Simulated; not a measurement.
# The cost of calculations on BaMgMn2O5

The system is a crystal of composition BaMgMn2O5. A run at the r²SCAN level (9 atoms, 8×6×8 k mesh) needed 14 min, on 2 threads of an AMD EPYC (Zen 3).

Cell: 9 atoms, space group Amm2, edges of 3.896, 4.149 and 7.330 Å, angles of 90°, 105.4° and 90°, 12.69 Å³ per atom. Single points with forces, stress, Bader charges, populations and fields on a grid, run with an electronic-structure code. Settings: plane waves to 500 eV with PAW; an 8×6×8 k mesh; spin-polarised. Hardware for each run: 2 threads of an AMD EPYC (Zen 3).

| Method | Gap (eV) | Pressure (GPa) | Largest force (eV/Å) | Net moment (μB) | Wall time |
| --- | --- | --- | --- | --- | --- |
| PBE | none | −4.5 | 0.294 | 8.00 | 9.0 min |
| r²SCAN | none | −7.7 | 0.227 | 8.00 | 14 min |

No cost ratio is given, since the runs differ in settings.

The r²SCAN run was launched with `dft run input.yaml --threads 2 --pin off --max-ram 4096MiB --backend cpu --events-out ev --progress --plain --runs-dir out`.

Times are wall-clock times, each measured once on a host shared with other jobs, which makes it rough. The program was a development build of December 2026, and later builds may differ in speed. With spin, its times can include a search for a lower state. The results hold for the settings shown, and need not be converged.
